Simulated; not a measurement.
GaBGeHF at 2 levels of theory: results, times and hardware

GaBGeHF has 5 atoms, and is taken here as neutral and with spin multiplicity 1. A run at the r²SCAN-D4/def2-SVP level (97 basis functions) finished in 2.0 s, on 2 threads of an Intel Xeon Platinum 8259CL (Cascade Lake). Every run below took under ten seconds.

Neighbour distances include: Ga–Ge 2.69 Å, Ga–F 2.20 Å, B–Ge 1.92 Å, B–F 1.52 Å. Single points, computed with an electronic-structure code. Each one ran with 2 threads of an Intel Xeon Platinum 8259CL (Cascade Lake).

Method     Basis                    Energy (hartree)  HOMO–LUMO gap (eV)  Wall time  Notes
r²SCAN-D4  def2-SVP (97 functions)  −4126.45250       0.73                2.0 s      no search from other starts
HF         STO-3G (47 functions)    −4075.52617       –                   1.9 s

No ratio is drawn from the two times, since the runs differ in settings.

The r²SCAN-D4/def2-SVP run was launched with:
    dft run input.yaml --threads 2 --pin off --max-ram 4350MiB --events-out events.jsonl --progress --plain --runs-dir runs

Each time is the wall time of a single run on a host shared with other jobs, which makes it rough. The program was a development build of December 2026, and later builds may differ in speed. Unless noted, its times include a search for a lower state from other starts. Results belong to these settings; their convergence is not shown here.
